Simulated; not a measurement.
The cost of calculations on NpO2

The system is a crystal of composition NpO2. A run at the r²SCAN level (3 atoms, 12×12×12 k mesh) finished in 2.1 min, on 2 threads of an Arm Neoverse V2. Every run below took under five minutes.

Cell: 3 atoms, space group Fm-3m, edges of 3.819 Å, angles of 60°, 13.12 Å³ per atom. Single points with forces and stress, computed with an electronic-structure code. Settings: a 12×12×12 k mesh. Each one ran with 2 threads of an Arm Neoverse V2.

Method  Basis        Gap (eV)  Pressure (GPa)  Largest force (eV/Å)  Net moment (μB)  Wall time  Notes
PBE     PAW, 420 eV  none      −6.9            0.005                 –                3.6 s      no spin polarisation
r²SCAN  PAW, 500 eV  0.67      3.6             0.006                 3.00             2.1 min    spin-polarised; also populations and fields on a grid

No cost ratio is given, since the runs differ in settings.

The r²SCAN run was launched with:
    dft run input.yaml --threads 2 --pin off --max-ram 3072MiB --backend cpu --events-out ev --progress --plain --runs-dir out

Times are wall-clock times, each measured once on a host shared with other jobs, which makes it rough. The times of the program are those of a development build of December 2026. With spin, its times can include a search for a lower state. Gaps are read on the k mesh, which can miss the band edges. Some runs may not have reached the lowest state. The results hold for the settings shown, and need not be converged.
